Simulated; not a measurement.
# C5H5BFP at 3 levels of theory: results, times and hardware

C5H5BFP (SMILES Bc1cpccc1F) has 13 atoms, and is taken here as neutral and with spin multiplicity 1. A run at the CCSD(T)/def2-SVP level (141 basis functions) took 38 s, on 2 threads of an Intel Xeon Platinum 8259CL (Cascade Lake). Every run below took under a minute.

Neighbour distances include: C–P 1.75 to 1.76 Å, C–F 1.34 Å, C–C 1.40 to 1.42 Å, B–C 1.55 Å. Single points, run with an electronic-structure code. Hardware for each run: 2 threads of an Intel Xeon Platinum 8259CL (Cascade Lake).

| Method | Basis | Energy (hartree) | Correlation energy (hartree) | Wall time | Notes |
| --- | --- | --- | --- | --- | --- |
| MP2 | def2-TZVPP (329 functions) | −658.47265 | −1.26992 | 21 s | 12 frozen orbitals |
| CCSD(T) | def2-SVP (141 functions) | −657.84030 | −1.11613 | 38 s | 12 frozen orbitals |

No cost ratio is given, since the runs differ in settings.

Another geometry was used too. Neighbour distances include: C–P 1.73 to 1.74 Å, C–F 1.35 Å, C–C 1.38 to 1.40 Å, B–C 1.55 Å. Single point, computed with an electronic-structure code. Settings: def2-SVP (141 functions); no search from other starts. r²SCAN-D4 took 3.0 s on 2 threads of an Intel Xeon Platinum 8259CL (Cascade Lake). Result: energy −659.00843 hartree, HOMO–LUMO gap 3.37 eV.

The CCSD(T)/def2-SVP run was launched with `dft run input.yaml --threads 2 --pin off --max-ram 5220MiB --events-out events.jsonl --progress --plain --runs-dir runs`.

Each time is the wall time of a single run on a shared host, where other jobs can slow it. The times of the program are those of a development build of December 2026. Unless noted, its times include a search for a lower state from other starts. The results hold for the settings shown, and need not be converged.
